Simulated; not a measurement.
# ZrHO: results and run times by method

ZrHO has 3 atoms, and is taken here with a charge of +1 and with spin multiplicity 5, which need not be its ground state. A run at the CCSDT(Q)/def2-TZVPP level (101 basis functions) needed 35 s, on one NVIDIA H100 GPU and 2 threads of an AMD EPYC 7R13 (Zen 3).

Neighbour distances: Zr–O 1.79 Å, Zr–H 2.02 Å. Single points, computed with an electronic-structure code. Settings: unrestricted; core potential.

| Method | Basis | Energy (hartree) | Correlation energy (hartree) | Wall time | Hardware | Notes |
| --- | --- | --- | --- | --- | --- | --- |
| PBE | def2-TZVPP (101 functions) | −122.32477 | – | 7.0 s | 1 × NVIDIA H100 + 2 threads, AMD EPYC 7R13 (Zen 3) |  |
| r²SCAN | def2-TZVPP (101 functions) | −122.38783 | – | 14 s | 1 × NVIDIA H100 + 2 threads, AMD EPYC 7R13 (Zen 3) |  |
| HF | def2-TZVPP (101 functions) | −121.60645 | – | 18 s | 1 thread, AMD EPYC 7R13 (Zen 3) |  |
| B3LYP | def2-TZVPP (101 functions) | −122.40935 | – | 2.7 s | 1 × NVIDIA H100 + 2 threads, AMD EPYC 7R13 (Zen 3) |  |
| PBE0 | def2-TZVPP (101 functions) | −122.30424 | – | 2.9 s | 1 × NVIDIA H100 + 2 threads, AMD EPYC 7R13 (Zen 3) |  |
| ωB97M-V | def2-TZVPP (101 functions) | −122.27718 | – | 7.0 s | 1 × NVIDIA H100 + 2 threads, AMD EPYC 7R13 (Zen 3) |  |
| B2PLYP | def2-TZVPP (101 functions) | −122.18782 | – | 11 s | 1 × NVIDIA H100 + 2 threads, AMD EPYC 7R13 (Zen 3) | 5 frozen orbitals |
| RPA@PBE | def2-TZVPP (101 functions) | −122.01753 | −0.44997 | 12 s | 1 × NVIDIA H100 + 2 threads, AMD EPYC 7R13 (Zen 3) | 5 frozen orbitals |
| CCSD(T) | def2-TZVPP (101 functions) | −121.86077 | −0.25432 | 21 s | 1 × NVIDIA H100 + 2 threads, AMD EPYC 7R13 (Zen 3) | 5 frozen orbitals |
| CCSD(T) | def2-QZVPP (168 functions) | −121.88488 | −0.27247 | 57 s | 1 × NVIDIA H100 + 2 threads, AMD EPYC 7R13 (Zen 3) | 5 frozen orbitals |
| CCSDT(Q) | def2-TZVPP (101 functions) | −121.86216 | −0.25570 | 35 s | 1 × NVIDIA H100 + 2 threads, AMD EPYC 7R13 (Zen 3) | 5 frozen orbitals |

No ratio to PBE/def2-TZVPP is drawn for the higher levels, because of different settings or searches for a lower state. CCSDT(Q)/def2-TZVPP lies 1.39 millihartree below CCSD(T)/def2-TZVPP. A busy host probably lengthened the run of PBE0/def2-TZVPP.

The CCSDT(Q)/def2-TZVPP run was launched with `dft run in.yaml --threads 2 --pin off --events-out ev --progress --plain --max-ram 16896MiB --backend cuda --devices 0, --max-vram 18GiB`.

Times are wall-clock times, each measured once on a host shared with other jobs, which makes it rough. Other jobs may have used the GPU too. The times of the program are those of a development build of December 2026. Unless noted, its times include a search for a lower state from other starts. The results hold for the settings shown, and need not be converged.
